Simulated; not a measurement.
# Timings for CH4F3NZr: MP2 and CCSD(T)

CH4F3NZr has 10 atoms, and is taken here as neutral and with spin multiplicity 1. A run at the CCSD(T)/def2-SVP level (121 basis functions) finished in 42 s, on 2 threads of an Arm Neoverse V1. Every run below took under a minute.

Neighbour distances include: Zr–F 1.90 to 2.31 Å, Zr–N 2.04 Å, N–F 1.50 Å, C–N 1.41 Å. Single points, run with an electronic-structure code. Settings: core potential. Hardware for each run: 2 threads of an Arm Neoverse V1.

| Method | Basis | Energy (hartree) | Correlation energy (hartree) | Wall time | Notes |
| --- | --- | --- | --- | --- | --- |
| MP2 | def2-TZVPP (267 functions) | −441.26352 | −1.48345 | 8.4 s | 5 frozen orbitals |
| CCSD(T) | def2-SVP (121 functions) | −440.45866 | −1.17987 | 42 s | 5 frozen orbitals |

No ratio is drawn from the two times, since the runs differ in settings.

The CCSD(T)/def2-SVP run was launched with `dft run input.yaml --threads 2 --pin off --max-ram 5220MiB --events-out events.jsonl --progress --plain --runs-dir runs`.

Each time is the wall time of a single run on a host shared with other jobs, which makes it rough. The times of the program are those of a development build of December 2026. Unless noted, its times include a search for a lower state from other starts. Results belong to these settings; their convergence is not shown here.
